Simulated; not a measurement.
# What PBE and PBE0 cost for Ag2S

Ag2S has 3 atoms, and is taken here with a charge of +1 and with spin multiplicity 2. A run at the PBE0-D4/def2-TZVP level (117 basis functions) took 2.2 s, on 4 threads of an Arm Neoverse V2.

Neighbour distances: Ag–Ag 2.98 Å, Ag–S 2.30 Å. Single points, run with an electronic-structure code. Settings: def2-TZVP (117 functions); unrestricted; core potential. Each run used 4 threads of an Arm Neoverse V2.

| Method | Energy (hartree) | Wall time | Notes |
| --- | --- | --- | --- |
| PBE-D4 | −691.80567 | 1.4 s | no search from other starts; started from an earlier run |
| r²SCAN-D4 | −692.01905 | 3.8 s | no search from other starts; started from an earlier run |
| PBE0-D4 | −691.80035 | 2.2 s |  |

No ratio to PBE-D4 is drawn for r²SCAN-D4 or PBE0-D4, because of different settings or a start from an earlier run.

The PBE0-D4 run was launched with `dft run in.yaml --threads 4 --pin off --events-out ev --progress --plain --max-ram 3916MiB`.

Each time is the wall time of a single run on a host shared with other jobs, which makes it rough. The times of the program are those of a development build of December 2026. Unless noted, its times include a search for a lower state from other starts. The results hold for the settings shown, and need not be converged.
